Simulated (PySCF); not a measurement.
# What PW91 and PBE0 cost for C4H12BClO

C4H12BClO (SMILES C[O+](C)[BH2-]CCCl) has 19 atoms, and is taken here as neutral and with spin multiplicity 1. An NMR calculation at the PBE0/pcSseg-1 level (186 basis functions) took 28 s in PySCF, on 1 thread of an Intel Xeon Platinum 8488C (Sapphire Rapids). Every run below took under a minute.

Neighbour distances include: C–Cl 1.79 Å, C–O 1.41 to 1.42 Å, B–O 1.65 Å, C–C 1.52 Å. NMR calculations, computed with PySCF 2.14.0 (with in-house routines). Settings: density fitting. Each one ran with 1 thread of an Intel Xeon Platinum 8488C (Sapphire Rapids).
- PW91 (cc-pVDZ, 162 functions; also field gradients): 34 s; mean C shielding 140.6 ppm, mean H shielding 28.43 ppm, HOMO–LUMO gap 6.42 eV
- PBE0 (pcSseg-1, 186 functions): 28 s; mean C shielding 133.1 ppm, mean H shielding 28.56 ppm, HOMO–LUMO gap 8.63 eV

No ratio is drawn from the two times, since the runs differ in settings.

Times are wall-clock times, each measured once on a host shared with other jobs, which makes it rough. The results hold for the settings shown, and need not be converged.
